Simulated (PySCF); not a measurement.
# C6H7O2S at 2 levels of theory: results, times and hardware

C6H7O2S (SMILES COCc1ccc([S-])o1) has 16 atoms, and is taken here with a charge of −1 and with spin multiplicity 1. An NMR calculation at the PBE0/pcSseg-1 level (195 basis functions) took 43 s in PySCF, on 1 thread of an Arm Neoverse V2. Every run below took under five minutes.

Neighbour distances: C–S 1.68 Å, C–O 1.37 to 1.43 Å, C–C 1.37 to 1.49 Å, C–H 1.07 to 1.10 Å. NMR calculations, run with PySCF 2.14.0 (with in-house routines). Settings: density fitting. Each one ran with 1 thread of an Arm Neoverse V2.

| Method | Basis | Mean C shielding (ppm) | Mean H shielding (ppm) | HOMO–LUMO gap (eV) | Wall time | Notes |
| --- | --- | --- | --- | --- | --- | --- |
| PBE0 | pcSseg-1 (195 functions) | 73.1 | 27.57 | 4.62 | 43 s | also field gradients, a triplet excitation and fields on a grid |
| ωB97X | def2-SVPD (249 functions) | 88.7 | 27.66 | 7.83 | 60 s |  |

No ratio is drawn from the two times, since the runs differ in settings.

Each time is the wall time of a single run on a host shared with other jobs, which makes it rough. Results belong to these settings; their convergence is not shown here.
